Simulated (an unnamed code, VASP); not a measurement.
# The cost of calculations on H18SO8

The system is a disordered cell of composition H18SO8. A run at the r²SCAN-D3(BJ) level (27 atoms, 1×1×1 k mesh) needed 1.9 min in VASP, with 1 MPI rank on an AMD EPYC 9R14 (Zen 4).

Starting cell: 27 atoms, edges of 6.694 Å, angles of 90°, 11.11 Å³ per atom. Relaxation of the atoms, run with the unnamed code. Further output: fields on a grid. Settings: plane waves to 420 eV with PAW; a 1×1×1 k mesh; no spin polarisation; LDA. Result: gap 4.09 eV.

Another structure of this composition: 27 atoms, edges of 6.910 Å, angles of 90°, 12.22 Å³ per atom. Single point with forces and stress, run with VASP 6.6.1. Settings: plane waves to 580 eV with PAW (H, O, S); a 1×1×1 k mesh; no spin polarisation. r²SCAN-D3(BJ) took 1.9 min with 1 MPI rank on an AMD EPYC 9R14 (Zen 4). Result: pressure −0.1 GPa, largest force 3.133 eV/Å.

The forces show that the atoms are well away from equilibrium. The time of r²SCAN-D3(BJ) includes a first step with PBE, which took 24 s.

Each step of the r²SCAN-D3(BJ) run was launched with `mpirun -np 1 vasp_gam > vasp.out`.

Each time is the wall time of a single run on a host shared with other jobs, which makes it rough. The unnamed code was a development build of December 2026. Gaps lie between the cell's highest filled and lowest empty level on the k mesh. The 1×1×1 mesh is coarse, and a denser one would cost more. The results hold for the settings shown, and need not be converged.
